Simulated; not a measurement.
# The cost of calculations on C2H7AlF

C2H7AlF has 11 atoms, and is taken here as neutral and with spin multiplicity 2. A geometry optimisation at the B3LYP/6-31G* level (78 basis functions) took 43 s, on 2 threads of an Arm Neoverse V1. Every run below took under five minutes.

Neighbour distances at the start: Al–C 1.96 Å, Al–H 1.58 Å, C–H 1.10 Å. No bond of normal length joins C2H7Al and F, which come within 2.10 Å. Geometry optimisation, run with an electronic-structure code. Settings: 6-31G* (78 functions); unrestricted. B3LYP took 43 s on 2 threads of an Arm Neoverse V1. Result: energy −422.65022 hartree, dipole 3.33 D.

Neighbour distances at the start: Al–C 1.96 Å, Al–H 1.58 Å, C–H 1.10 to 1.11 Å. No bond of normal length joins C2H7Al and F, which come within 2.10 Å. Geometry optimisation, computed with an electronic-structure code. Settings: cc-pVDZ (95 functions); unrestricted. r²SCAN-D4 took 77 s on 4 threads of an Intel Xeon Platinum 8223CL (Skylake/Cascade Lake). Result: energy −422.54813 hartree, dipole 1.46 D.

The B3LYP/6-31G* run was launched with `dft run input.yaml --threads 2 --pin off --max-ram 3072MiB --backend cpu --events-out ev --progress --plain --runs-dir out`.

Times are wall-clock times, each measured once on a shared host, where other jobs can slow it. The times of the program are those of a development build of December 2026. Unless noted, its times include a search for a lower state from other starts. The results hold for the settings shown, and need not be converged.
